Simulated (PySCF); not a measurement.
# Timings for C12H12O6: PBE, B3LYP and more

C12H12O6 (SMILES COc1cc(O)c2c(=O)occ(C(O)CO)c2c1) has 30 atoms, and is taken here as neutral and with spin multiplicity 1. An NMR calculation at the B3LYP/pcSseg-1 level (366 basis functions) needed 4.7 min in PySCF, on 1 thread of an AMD EPYC 9R14 (Zen 4). Every run below took under ten minutes.

Neighbour distances: C–O 1.22 to 1.42 Å, C–C 1.34 to 1.54 Å, O–H 0.96 to 0.99 Å, C–H 1.08 to 1.10 Å. NMR calculations, run with PySCF 2.14.0 (with in-house routines). Settings: pcSseg-1 (366 functions); density fitting. Each run used 1 thread of an AMD EPYC 9R14 (Zen 4).
- PBE: 6.0 min; mean C shielding 63.4 ppm, mean H shielding 26.58 ppm, HOMO–LUMO gap 3.41 eV
- B3LYP: 4.7 min; mean C shielding 60.1 ppm, mean H shielding 26.77 ppm, HOMO–LUMO gap 4.81 eV
- PBE0 (also fields on a grid): 6.1 min; mean C shielding 66.5 ppm, mean H shielding 26.64 ppm, HOMO–LUMO gap 5.18 eV

No ratio to PBE is drawn for B3LYP or PBE0, because of different settings or possibly different loads on the hosts. A busy host probably lengthened the runs of PBE, B3LYP and PBE0.

Times are wall-clock times, each measured once on a host shared with other jobs, which makes it rough. Results belong to these settings; their convergence is not shown here.
